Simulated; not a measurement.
# What r²SCAN and CCSD(T) cost for C3H10AlB

C3H10AlB has 15 atoms, and is taken here as neutral and with spin multiplicity 1. A run at the CCSD(T)/def2-SVP level (124 basis functions) finished in 13 s, on 2 threads of an Intel Xeon at 2.7 GHz.

Neighbour distances include: Al–C 1.95 to 2.15 Å, Al–B 2.20 Å, C–C 1.51 Å, B–C 1.47 Å. Single points, run with an electronic-structure code. Each one ran with 2 threads of an Intel Xeon at 2.7 GHz.

| Method | Basis | Energy (hartree) | Correlation energy (hartree) | Wall time | Notes |
| --- | --- | --- | --- | --- | --- |
| MP2 | def2-TZVPP (306 functions) | −386.79483 | −0.72944 | 9.6 s | 9 frozen orbitals |
| CCSD(T) | def2-SVP (124 functions) | −386.51379 | −0.68844 | 13 s | 9 frozen orbitals |

No cost ratio is given, since the runs differ in settings.

Another geometry was used too. Neighbour distances include: Al–C 1.99 to 2.08 Å, Al–B 2.35 Å, C–C 1.53 Å, B–C 1.51 Å. Single point, computed with an electronic-structure code. Settings: def2-SVP (124 functions); no search from other starts. r²SCAN-D4 took 3.0 s on 2 threads of an Intel Xeon at 2.7 GHz. Result: energy −387.28367 hartree, HOMO–LUMO gap 3.55 eV.

The CCSD(T)/def2-SVP run was launched with `dft run input.yaml --threads 2 --pin off --max-ram 5220MiB --events-out events.jsonl --progress --plain --runs-dir runs`.

Each time is the wall time of a single run on a shared host, where other jobs can slow it. The program was a development build of December 2026, and later builds may differ in speed. Unless noted, its times include a search for a lower state from other starts. Results belong to these settings; their convergence is not shown here.
